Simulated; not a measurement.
# The cost of calculations on C2H3In

C2H3In has 6 atoms, and is taken here with a charge of +1 and with spin multiplicity 2. A run at the CCSD(T)/def2-TZVPP level (154 basis functions) needed 74 s, on 4 threads of an Arm Neoverse V1, building on an earlier run.

Neighbour distances: In–C 2.11 Å, C–C 1.22 Å, In–H 1.72 Å, C–H 1.07 Å. Single points, run with an electronic-structure code. Settings: unrestricted; no search from other starts; core potential; started from an earlier run. Each one ran with 4 threads of an Arm Neoverse V1.

| Method | Basis | Energy (hartree) | Correlation energy (hartree) | Wall time | Notes |
| --- | --- | --- | --- | --- | --- |
| PBE-D4 | def2-TZVP (130 functions) | −267.62365 | – | 1.7 s |  |
| r²SCAN-D4 | def2-TZVP (130 functions) | −267.74612 | – | 3.8 s |  |
| PBE0-D4 | def2-TZVP (130 functions) | −267.61919 | – | 2.3 s |  |
| CCSD(T) | def2-TZVPP (154 functions) | −266.88917 | −0.57737 | 74 s | 6 frozen orbitals |

No ratio to PBE-D4/def2-TZVP is drawn for r²SCAN-D4/def2-TZVP, PBE0-D4/def2-TZVP or CCSD(T)/def2-TZVPP, because of different settings or a start from an earlier run.

Another geometry was used too. Neighbour distances: In–C 2.03 Å, C–C 1.23 Å, In–H 1.66 to 2.00 Å, C–H 1.08 Å. Single points, run with an electronic-structure code. Settings: def2-TZVP (130 functions); unrestricted; core potential. Each run used 1 thread of an Arm Neoverse V2.

| Method | Energy (hartree) | Correlation energy (hartree) | Wall time | Notes |
| --- | --- | --- | --- | --- |
| PBE | −267.62474 | – | 6.9 s |  |
| HF | −266.30344 | – | 8.7 s |  |
| MP2 | −266.85173 | −0.54829 | 9.3 s | 6 frozen orbitals |

No ratio to PBE is drawn for MP2, because of searches for a lower state.

The CCSD(T)/def2-TZVPP run was launched with `dft run in.yaml --threads 4 --pin off --events-out ev --progress --plain --max-ram 3916MiB`.

Times are wall-clock times, each measured once on a host shared with other jobs, which makes it rough. The times of the program are those of a development build of December 2026. Unless noted, its times include a search for a lower state from other starts. Results belong to these settings; their convergence is not shown here.
